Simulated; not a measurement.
# Timings for NbSn31O64: PBE, HSE06 and more

The system is a supercell of composition NbSn31O64 with a charge of +1 per cell. A run at the HSE06 level (96 atoms, 1×1×1 k mesh) finished in 18 s, on one NVIDIA H100 GPU and 4 threads of an AMD EPYC 7R13 (Zen 3), building on an earlier run. Every run below took under a minute.

Cell: 96 atoms, edges of 11.626, 11.626 and 13.654 Å, angles of 54°, 54° and 71.9°, 12.58 Å³ per atom. Single points with forces, computed with an electronic-structure code. Settings: no spin polarisation. Each one ran with one NVIDIA H100 GPU and 4 threads of an AMD EPYC 7R13 (Zen 3).
- PBE (plane waves to 420 eV with PAW (an earlier set); 2×2×2 shifted mesh; started from an earlier run; also populations and analysis of states): 12 s; gap 1.36 eV, largest force 0.059 eV/Å
- r²SCAN (plane waves to 500 eV with PAW (an earlier set); 1×1×1 mesh): 2.9 s; gap 1.46 eV, largest force 0.160 eV/Å
- HSE06 (plane waves to 420 eV with PAW (an earlier set); 1×1×1 mesh; started from an earlier run; also populations and analysis of states): 18 s; gap 2.51 eV, largest force 0.152 eV/Å

No ratio to PBE is drawn for r²SCAN or HSE06, since the runs differ in settings.

Times are wall-clock times, each measured once on a host shared with other jobs, which makes it rough. Other jobs may have used the GPU too. The times of the program are those of a development build of December 2026. Gaps lie between the cell's highest filled and lowest empty level on the k mesh. Results belong to these settings; their convergence is not shown here.
